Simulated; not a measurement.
# What r²SCAN and CCSD(T) cost for C4H2F3NO

C4H2F3NO (SMILES FC(F)(F)c1cocn1) has 11 atoms, and is taken here as neutral and with spin multiplicity 1. A run at the CCSD(T)/def2-SVP level (136 basis functions) needed 43 s, on 4 threads of an Arm Neoverse V1.

Neighbour distances include: C–F 1.34 to 1.35 Å, C–O 1.35 to 1.36 Å, C–N 1.29 to 1.38 Å, C–C 1.36 to 1.50 Å. Single points, run with an electronic-structure code. Hardware for each run: 4 threads of an Arm Neoverse V1.
- MP2 (def2-TZVPP, 307 functions; 9 frozen orbitals): 9.0 s; energy −582.27758 hartree, correlation energy −1.78545 hartree
- CCSD(T) (def2-SVP, 136 functions; 9 frozen orbitals): 43 s; energy −581.26139 hartree, correlation energy −1.46942 hartree

No cost ratio is given, since the runs differ in settings.

Another geometry was used too. Neighbour distances include: C–F 1.34 Å, C–O 1.34 Å, C–N 1.29 to 1.37 Å, C–C 1.37 to 1.49 Å. Single point, run with an electronic-structure code. Settings: def2-SVP (136 functions); no search from other starts. r²SCAN-D4 took 2.1 s on 4 threads of an Arm Neoverse V1. Result: energy −582.40794 hartree.

The CCSD(T)/def2-SVP run was launched with `dft run input.yaml --threads 4 --pin off --max-ram 7830MiB --events-out events.jsonl --progress --plain --runs-dir runs`.

Each time is the wall time of a single run on a host shared with other jobs, which makes it rough. The program was a development build of December 2026, and later builds may differ in speed. Unless noted, its times include a search for a lower state from other starts. The results hold for the settings shown, and need not be converged.
